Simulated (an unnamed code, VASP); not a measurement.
# Timings for Hg2ZnSb2: PBEsol and r²SCAN

The system is a crystal of composition Hg2ZnSb2. A relaxation of cell and atoms at the r²SCAN+rVV10 level (10 atoms, 6×6×6 k mesh) finished in 3.0 min in the unnamed code, on 4 threads of an Arm Neoverse V1.

Starting cell: 10 atoms, space group I4/mcm, edges of 7.457 Å, angles of 98.9°, 98.9° and 133.8°, 27.54 Å³ per atom. Relaxation of cell and atoms, computed with the unnamed code. Settings: plane waves to 500 eV with PAW; a 6×6×6 k mesh; no spin polarisation. r²SCAN+rVV10 took 3.0 min on 4 threads of an Arm Neoverse V1. Result: relaxed volume 28.10 Å³/atom, no gap.

The cell is the same as at the start above. Single point with forces and stress, run with VASP 6.6.1. Settings: plane waves to 500 eV with PAW (Hg, Sb, Zn); a 4×4×4 k mesh; no spin polarisation; PBEsol. Result: no gap, pressure 0.1 GPa, largest force 0.008 eV/Å.

The r²SCAN+rVV10 run was launched with `dft run input.yaml --threads 4 --pin off --max-ram 4608MiB --backend cpu --events-out ev --progress --plain --runs-dir out`.

Times are wall-clock times, each measured once on a host shared with other jobs, which makes it rough. The times of the unnamed code are those of a development build of December 2026. Results belong to these settings; their convergence is not shown here.
